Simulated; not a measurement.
How long does PBE0 take for Ga5As4H16?

Ga5As4H16 has 25 atoms, and is taken here with a charge of −1 and with spin multiplicity 3, which need not be its ground state. A run at the PBE0-D4/def2-TZVP level (528 basis functions) took 41 s, on one NVIDIA H100 GPU and 2 threads of an AMD EPYC 7R13 (Zen 3).

Neighbour distances: Ga–As 2.48 to 2.53 Å, As–H 1.53 Å, Ga–H 1.59 Å. Single points, computed with an electronic-structure code. Settings: def2-TZVP (528 functions); unrestricted; no search from other starts; density fitting. Each one ran with one NVIDIA H100 GPU and 2 threads of an AMD EPYC 7R13 (Zen 3).

Method   Energy (hartree)  Wall time  Notes
PBE-D4   −18574.67715      17 s       started from an earlier run
PBE0-D4  −18575.13647      41 s

No cost ratio is given, since the runs differ in settings. The highest filled level lies above zero in at least one run, where the extra charge is then held only by the finite basis.

The PBE0-D4 run was launched with:
    dft run in.yaml --threads 2 --pin off --events-out ev --progress --plain --max-ram 32768MiB --backend cuda --devices 0, --max-vram 18GiB

Times are wall-clock times, each measured once on a shared host, where other jobs can slow it. Other jobs may have used the GPU too. The times of the program are those of a development build of December 2026. Results belong to these settings; their convergence is not shown here.
